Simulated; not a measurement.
Timings for Ta11SiN19: LDA, HSE06 and more

The system is a supercell of composition Ta11SiN19 with a charge of +2 per cell. A run at the HSE06 level (31 atoms, 1×1×1 shifted k mesh) finished in 20 s, on 8 threads of an Intel Xeon Platinum 8488C (Sapphire Rapids), building on an earlier run. Every run below took under a minute.

Cell: 31 atoms, edges of 5.462, 10.924 and 10.235 Å, angles of 90°, 90° and 138.4°, 13.07 Å³ per atom. Single points with forces, computed with an electronic-structure code. Settings: a 1×1×1 shifted k mesh; no spin polarisation. Hardware for each run: 8 threads of an Intel Xeon Platinum 8488C (Sapphire Rapids).

Method  Basis                         Gap (eV)  Largest force (eV/Å)  Wall time  Notes
LDA     PAW (an earlier set), 420 eV  1.84      0.182                 3.3 s
r²SCAN  PAW (an earlier set), 500 eV  2.23      0.240                 4.5 s
HSE06   PAW (an earlier set), 420 eV  3.05      0.298                 20 s       started from an earlier run; also populations and analysis of states

No ratio to LDA is drawn for r²SCAN or HSE06, since the runs differ in settings. The gap is 1.21 eV wider with HSE06 than with LDA. At one k point in this cell, the results of HSE06 may be off.

The HSE06 run was launched with:
    dft run input.yaml --threads 8 --pin off --max-ram 19783MiB --backend cpu --events-out ev --progress --plain --runs-dir out

Each time is the wall time of a single run on a shared host, where other jobs can slow it. The program was a development build of December 2026, and later builds may differ in speed. Gaps lie between the cell's highest filled and lowest empty level on the k mesh. The 1×1×1 mesh is coarse, and a denser one would cost more. Results belong to these settings; their convergence is not shown here.
